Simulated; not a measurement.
# What PBE and CCSD(T) cost for C6H6CoN6

C6H6CoN6 has 19 atoms, and is taken here with a charge of +2 and with spin multiplicity 4, which need not be its ground state. A run at the CCSD(T)/def2-SVP level (229 basis functions) finished in 21 s, on one NVIDIA H100 GPU and 2 threads of an AMD EPYC 7R13 (Zen 3), building on an earlier run.

Neighbour distances: Co–C 2.14 Å, C–N 1.16 Å, N–H 1.01 Å. Single points, run with an electronic-structure code. Settings: unrestricted; no search from other starts; started from an earlier run. Each one ran with one NVIDIA H100 GPU and 2 threads of an AMD EPYC 7R13 (Zen 3).

| Method | Basis | Energy (hartree) | Correlation energy (hartree) | Wall time | Notes |
| --- | --- | --- | --- | --- | --- |
| BLYP-D4 | def2-TZVP (453 functions) | −1943.03499 | – | 4.1 s | density fitting |
| PBE-D4 | def2-TZVP (453 functions) | −1942.15607 | – | 3.8 s | density fitting |
| r²SCAN-D4 | def2-TZVP (453 functions) | −1942.72005 | – | 5.5 s | density fitting |
| PBE0-D4 | def2-TZVP (453 functions) | −1942.15330 | – | 4.6 s | density fitting |
| ωB97M-V | def2-TZVP (453 functions) | −1942.82179 | – | 7.5 s | density fitting |
| ωB97X-V | def2-TZVP (453 functions) | −1942.72323 | – | 7.0 s | density fitting |
| MP2 | def2-TZVP (453 functions) | −1940.92658 | −2.50742 | 4.2 s | 17 frozen orbitals |
| RPA@PBE | def2-TZVP (453 functions) | −1942.07269 | −3.90985 | 6.5 s | 17 frozen orbitals |
| CCSD(T) | def2-SVP (229 functions) | −1939.73811 | −2.14471 | 21 s | 17 frozen orbitals |

No ratio to PBE-D4/def2-TZVP is drawn for the higher levels, because of different settings or a start from an earlier run.

The CCSD(T)/def2-SVP run was launched with `dft run in.yaml --threads 2 --pin off --events-out ev --progress --plain --max-ram 22528MiB --backend cuda --devices 0, --max-vram 18GiB`.

Times are wall-clock times, each measured once on a shared host, where other jobs can slow it. Other jobs may have used the GPU too. The times of the program are those of a development build of December 2026. Results belong to these settings; their convergence is not shown here.
